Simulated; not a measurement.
# How long does CCSD(T) take for CH8SiSn?

CH8SiSn has 11 atoms, and is taken here as neutral and with spin multiplicity 1. A run at the CCSD(T)/def2-TZVPP level (235 basis functions) took 5.7 min, on 4 threads of an Intel Xeon at 2.5 GHz, building on an earlier run. Every run below took under ten minutes.

Neighbour distances include: Sn–Si 2.57 Å, Sn–C 2.16 Å, Sn–H 1.72 Å, Si–H 1.49 to 1.50 Å. Single points, computed with an electronic-structure code. Settings: no search from other starts; core potential; started from an earlier run. Each run used 4 threads of an Intel Xeon at 2.5 GHz.

| Method | Basis | Energy (hartree) | Correlation energy (hartree) | HOMO–LUMO gap (eV) | Dipole (D) | Wall time | Notes |
| --- | --- | --- | --- | --- | --- | --- | --- |
| LDA | def2-TZVP (166 functions) | −544.77194 | – | 5.82 | – | 1.9 s |  |
| PBE-D4 | def2-TZVP (166 functions) | −546.49456 | – | 5.87 | – | 2.2 s |  |
| B97M-V | def2-TZVP (166 functions) | −546.64367 | – | 6.25 | – | 11 s |  |
| r²SCAN-D4 | def2-TZVP (166 functions) | −546.73936 | – | 6.43 | 0.76 | 6.0 s | also forces |
| HSE06-D4 | def2-TZVP (166 functions) | −546.53591 | – | 6.90 | – | 4.8 s |  |
| PBE0-D4 | def2-TZVP (166 functions) | −546.54820 | – | 7.65 | – | 3.7 s |  |
| ωB97M-V | def2-TZVP (166 functions) | −546.59507 | – | 11.09 | – | 9.6 s |  |
| MP2 | def2-TZVP (166 functions) | −545.44022 | −0.62561 | – | – | 4.8 s | 10 frozen orbitals |
| RPA@PBE | def2-TZVP (166 functions) | −545.81162 | −1.04436 | – | – | 12 s | 10 frozen orbitals |
| CCSD(T) | def2-TZVPP (235 functions) | −545.53449 | −0.71798 | – | – | 5.7 min | 10 frozen orbitals |

No ratio to PBE-D4/def2-TZVP is drawn for the higher levels, because of different settings or a start from an earlier run.

The CCSD(T)/def2-TZVPP run was launched with `dft run in.yaml --threads 4 --pin off --events-out ev --progress --plain --max-ram 3916MiB`.

Times are wall-clock times, each measured once on a shared host, where other jobs can slow it. The program was a development build of December 2026, and later builds may differ in speed. The results hold for the settings shown, and need not be converged.
